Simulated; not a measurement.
# The cost of calculations on Ru16Cl

The system is a slab of composition Ru16Cl. A run at the r²SCAN level (17 atoms, 6×6×1 k mesh) finished in 2.8 min, on 4 threads of an AMD EPYC (Zen 3).

Cell: 17 atoms, edges of 5.400, 5.400 and 22.915 Å, angles of 90°, 90° and 60°. Single points with forces, computed with an electronic-structure code. Settings: a 6×6×1 k mesh; no spin polarisation.

| Method | Basis | Gap (eV) | Largest force (eV/Å) | Wall time | Hardware |
| --- | --- | --- | --- | --- | --- |
| PBE | PAW, 420 eV | none | 1.026 | 97 s | 4 threads, AMD EPYC (Zen 3) |
| RPBE | PAW, 420 eV | none | 1.029 | 86 s | 4 threads, AMD EPYC (Zen 3) |
| r²SCAN | PAW, 500 eV | none | 1.093 | 2.8 min | 4 threads, AMD EPYC (Zen 3) |
| r²SCAN | PAW, 500 eV | none | 1.093 | 6.4 s | 1 × NVIDIA H100 + 2 threads, AMD EPYC 7R13 (Zen 3) |

No ratio to PBE is drawn for r²SCAN (CPU) or r²SCAN (GPU), since the runs differ in hardware or settings. The forces show that the atoms are well away from equilibrium.

The r²SCAN (CPU) run was launched with `dft run input.yaml --threads 4 --pin off --max-ram 8192MiB --backend cpu --events-out ev --progress --plain --runs-dir out`.

Each time is the wall time of a single run on a shared host, where other jobs can slow it. Other jobs may have used the GPU too. The times of the program are those of a development build of December 2026. The results hold for the settings shown, and need not be converged.
